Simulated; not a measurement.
# What PBE and CCSD(T) cost for Si2H4O

Si2H4O (SMILES O[SiH]=[SiH2]) has 7 atoms, and is taken here as neutral and with spin multiplicity 1. A run at the CCSD(T)/def2-TZVPP level (171 basis functions) needed 28 s, on 2 threads of an Arm Neoverse V1.

Neighbour distances: Si–Si 2.20 Å, Si–O 1.64 Å, Si–H 1.49 Å, O–H 0.96 Å. Single points, run with an electronic-structure code. Settings: def2-TZVPP (171 functions). Each run used 2 threads of an Arm Neoverse V1.
- PBE-D4: 2.1 s; energy −656.26941 hartree
- r²SCAN-D4: 3.6 s; energy −656.55321 hartree
- B3LYP-D4: 2.7 s; energy −656.69785 hartree
- PBE0-D4: 2.4 s; energy −656.31973 hartree, HOMO–LUMO gap 3.96 eV
- ωB97M-V: 8.0 s; energy −656.56710 hartree
- CCSD(T) (11 frozen orbitals): 28 s; energy −655.61860 hartree, correlation energy −0.54058 hartree

At the same numerical settings on the same kind of machine, r²SCAN-D4 took about 1.7 times as long as PBE-D4, ωB97M-V about 3.9 times and CCSD(T) about 14 times.

The CCSD(T) run was launched with `dft run in.yaml --threads 2 --pin off --events-out ev --progress --plain --max-ram 4352MiB`.

Each time is the wall time of a single run on a shared host, where other jobs can slow it. The program was a development build of December 2026, and later builds may differ in speed. Unless noted, its times include a search for a lower state from other starts. Results belong to these settings; their convergence is not shown here.
